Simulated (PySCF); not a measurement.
# C9H10: results and run times by method

C9H10 (SMILES C=CC=CC#CC=CC) has 19 atoms, and is taken here as neutral and with spin multiplicity 1. A run at the B3LYP/def2-SVP level (176 basis functions) finished in 10 s in PySCF, on 1 thread of an Arm Neoverse V1.

Neighbour distances: C–C 1.21 to 1.49 Å, C–H 1.08 to 1.09 Å. Single points, run with PySCF 2.14.0 (with in-house routines). Settings: def2-SVP (176 functions); density fitting. Each run used 1 thread of an Arm Neoverse V1.
- TPSS (continuum solvent, acetone): 16 s; energy −348.69098 hartree, HOMO–LUMO gap 2.81 eV, dipole 1.37 D
- B3LYP: 10 s; energy −348.61761 hartree, HOMO–LUMO gap 4.00 eV, dipole 0.98 D

No ratio is drawn from the two times, since the runs differ in settings.

Each time is the wall time of a single run on a host shared with other jobs, which makes it rough. Results belong to these settings; their convergence is not shown here.
